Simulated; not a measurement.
# C2H3NS at 8 levels of theory: results, times and hardware

C2H3NS has 7 atoms, and is taken here with a charge of +1 and with spin multiplicity 2. A run at the CCSD(T)/def2-TZVPP level (177 basis functions) needed 2.8 min, on 2 threads of an Arm Neoverse V1. Every run below took under five minutes.

Neighbour distances include: C–S 1.73 to 1.85 Å, C–N 1.25 Å, C–C 1.46 Å, N–H 1.02 Å. Single points, computed with an electronic-structure code. Settings: unrestricted. Hardware for each run: 2 threads of an Arm Neoverse V1.

| Method | Basis | Energy (hartree) | Correlation energy (hartree) | Wall time | Notes |
| --- | --- | --- | --- | --- | --- |
| PBE-D4 | def2-TZVPP (177 functions) | −530.30409 | – | 9.5 s |  |
| r²SCAN-D4 | def2-TZVPP (177 functions) | −530.52584 | – | 22 s |  |
| B3LYP-D4 | def2-TZVPP (177 functions) | −530.64894 | – | 14 s |  |
| PBE0-D4 | def2-TZVPP (177 functions) | −530.33420 | – | 8.5 s |  |
| ωB97M-V | def2-TZVPP (177 functions) | −530.54901 | – | 39 s |  |
| B2PLYP | def2-TZVPP (177 functions) | −530.38406 | – | 12 s | 8 frozen orbitals |
| MP2 | def2-QZVPP (331 functions) | −529.85185 | −0.67599 | 47 s | 8 frozen orbitals |
| CCSD(T) | def2-TZVPP (177 functions) | −529.87010 | −0.71098 | 2.8 min | 8 frozen orbitals |

No ratio to PBE-D4/def2-TZVPP is drawn for the higher levels, because of different settings or searches for a lower state. ⟨S²⟩ of the unrestricted determinant reaches 0.98, against 0.75 for a pure spin state.

The CCSD(T)/def2-TZVPP run was launched with `dft run in.yaml --threads 2 --pin off --events-out ev --progress --plain --max-ram 4352MiB`.

Each time is the wall time of a single run on a host shared with other jobs, which makes it rough. The times of the program are those of a development build of December 2026. Unless noted, its times include a search for a lower state from other starts. Results belong to these settings; their convergence is not shown here.
